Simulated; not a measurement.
Timings for PtNi2Al3: PBE, r²SCAN and more

The system is a crystal of composition PtNi2Al3. A run at the r²SCAN level (6 atoms, 10×10×12 k mesh) finished in 83 s, on 4 threads of an AMD EPYC 7R43 (Zen 3). Every run below took under five minutes.

Cell: 6 atoms, space group Cmmm, edges of 6.558, 6.558 and 3.024 Å, angles of 90°, 90° and 143°, 13.06 Å³ per atom. Single points with forces, stress, bands on a path, DOS, Bader charges, populations and fields on a grid, run with an electronic-structure code. Settings: a 10×10×12 k mesh; no spin polarisation. Hardware for each run: 4 threads of an AMD EPYC 7R43 (Zen 3).

Method  Basis        Gap (eV)  Pressure (GPa)  Largest force (eV/Å)  Wall time
PBE     PAW, 420 eV  none      0.0             0.001                 64 s
PBEsol  PAW, 420 eV  none      −5.3            0.029                 52 s
r²SCAN  PAW, 500 eV  none      −4.9            0.032                 83 s

No ratio to PBE is drawn for r²SCAN, since the runs differ in settings.

The r²SCAN run was launched with:
    dft run input.yaml --threads 4 --pin off --max-ram 8192MiB --backend cpu --events-out ev --progress --plain --runs-dir out

Each time is the wall time of a single run on a host shared with other jobs, which makes it rough. The times of the program are those of a development build of December 2026. The results hold for the settings shown, and need not be converged.
